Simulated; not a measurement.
[The picture that belongs here is missing.]

Figure. MgTe. (a) electrostatic potential energy of an electron; (b) ELF on the (110) plane of the conventional cell. Grey discs cover the atomic cores in the potential map.

Space group Pm-3m; started from the CsCl prototype.

Theory: DFT, PBE, plane waves, PAW.

Input file:

```
crystal:
  lattice:
    - [3.7073161589, 0.0, 0.0]
    - [0.0, 3.7073161589, 0.0]
    - [0.0, 0.0, 3.7073161589]
  atoms:
    - { symbol: Mg, position: [0.0, 0.0, 0.0] }
    - { symbol: Te, position: [0.5, 0.5, 0.5] }
kpoints:
  mp_grid: { grid: [8, 8, 8] }
  band_path:
    path:
      - [[0.0, 0.0, 0.0], [0.0, 0.5, 0.0], [0.5, 0.5, 0.0], [0.0, 0.0, 0.0], [0.5, 0.5, 0.5], [0.0, 0.5, 0.0]]
      - [[0.5, 0.5, 0.5], [0.5, 0.5, 0.0]]
    npoints: 10
hamiltonian:
  xc: pbe
scf:
  occupations: { method: fermi_dirac, width: 0.02 }
  n_extra_bands: 4
output:
  forces: true
  stress: true
  eigenvalues: true
```

Below, planes, directions and counts refer to the conventional cell (a = 3.71 Å, b = 3.71 Å, c = 3.71 Å, α = 90.00°, β = 90.00°, γ = 90.00°).

Question: What does the map show?

Answer:
- Atoms in the plane: Mg and Te.
- Mg–Te (3.21 Å): the ELF peaks at about 0.70 in the valence shell of Te, 1.4 Å from its nucleus, and is about 0.65 at the midpoint.
- Outside the cores the potential energy rises away from the atoms and is highest about 1.9 Å from the nearest atoms; its zero is arbitrary.

The PBE band structure behind this (2 atoms in its input) took 2.9 s (wall time) on 2 threads (processor not recorded). The program was a development build.
